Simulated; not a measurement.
How long does PBE0 take for Ca2Si?

Ca2Si has 3 atoms, and is taken here as neutral and with spin multiplicity 3, which need not be its ground state. A run at the PBE0-D4/def2-TZVPD level (115 basis functions) needed 5.5 s, on 4 threads of an Arm Neoverse V1. Every run below took under a minute.

Neighbour distances: Ca–Ca 3.64 Å, Ca–Si 2.75 Å. Single points, computed with an electronic-structure code. Settings: def2-TZVPD (115 functions); unrestricted; no search from other starts. Each run used 4 threads of an Arm Neoverse V1.

Method     Energy (hartree)  Wall time  Notes
PBE-D4     −1644.00968       2.5 s      started from an earlier run
r²SCAN-D4  −1644.48297       16 s       started from an earlier run
PBE0-D4    −1644.11605       5.5 s

No ratio to PBE-D4 is drawn for r²SCAN-D4 or PBE0-D4, because of different settings or a start from an earlier run.

The PBE0-D4 run was launched with:
    dft run in.yaml --threads 4 --pin off --events-out ev --progress --plain --max-ram 3916MiB

Times are wall-clock times, each measured once on a shared host, where other jobs can slow it. The times of the program are those of a development build of December 2026. Results belong to these settings; their convergence is not shown here.
